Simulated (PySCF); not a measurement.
# What BLYP and B3LYP cost for YbNH3F3

YbNH3F3 has 8 atoms, and is taken here as neutral and with spin multiplicity 1. A run at the B3LYP level (104 basis functions) needed 5.6 s in PySCF, on 2 threads of an Arm Neoverse V1, building on an earlier run.

Neighbour distances: Yb–F 1.99 Å, Yb–N 2.43 Å, N–H 1.02 Å. Single points with forces, run with PySCF 2.14.0. Settings: Yb lcecp-1-SVP with ECP59, F def2-SVP, N def2-SVP, H def2-SVP (104 functions); density fitting; 13 f electrons in the core, outside the multiplicity; started from an earlier run.
- BLYP: 6.1 s on 2 threads of an Arm Neoverse V1; energy −395.45607 hartree, HOMO–LUMO gap 5.98 eV, dipole 5.86 D
- M06-L: 7.7 s on 2 threads of an Arm Neoverse V2; energy −395.49348 hartree, HOMO–LUMO gap 7.34 eV, dipole 5.80 D
- B3LYP: 5.6 s on 2 threads of an Arm Neoverse V1; energy −395.54997 hartree, HOMO–LUMO gap 8.17 eV, dipole 5.94 D
- CAM-B3LYP: 7.4 s on 2 threads of an Arm Neoverse V1; energy −395.41022 hartree, HOMO–LUMO gap 11.04 eV, dipole 5.98 D
- TPSSh: 8.8 s on 2 threads of an Arm Neoverse V1; energy −395.50746 hartree, HOMO–LUMO gap 7.52 eV, dipole 5.90 D

No ratio to BLYP is drawn for the higher levels, because of different hardware or a start from an earlier run.

The B3LYP run was launched with `OMP_NUM_THREADS=2 python run.py`.

Times are wall-clock times, each measured once on a shared host, where other jobs can slow it. Results belong to these settings; their convergence is not shown here.
